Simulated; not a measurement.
# How long does CAM-B3LYP take for C2H6OSi?

C2H6OSi (SMILES C[SiH2]C=O) has 10 atoms, and is taken here as neutral and with spin multiplicity 3, which need not be its ground state. A run at the CAM-B3LYP-D4/aug-cc-pVTZ level (326 basis functions) took 25 s, on 2 threads of an Arm Neoverse V2. Every run below took under five minutes.

Neighbour distances: Si–C 1.86 to 1.93 Å, C–O 1.21 Å, Si–H 1.49 Å, C–H 1.09 to 1.12 Å. Single points, run with an electronic-structure code. Settings: unrestricted. Each one ran with 2 threads of an Arm Neoverse V2.
- CAM-B3LYP-D4 (aug-cc-pVTZ, 326 functions; also forces): 25 s; energy −444.43664 hartree, dipole 1.46 D
- ωB97 (ANO-RCC-VTZP, 208 functions): 2.9 min; energy −445.16054 hartree

No cost ratio is given, since the runs differ in settings.

The CAM-B3LYP-D4/aug-cc-pVTZ run was launched with `dft run in.yaml --threads 2 --pin off --events-out ev --progress --plain --max-ram 4352MiB`.

Each time is the wall time of a single run on a host shared with other jobs, which makes it rough. The times of the program are those of a development build of December 2026. Unless noted, its times include a search for a lower state from other starts. The results hold for the settings shown, and need not be converged.
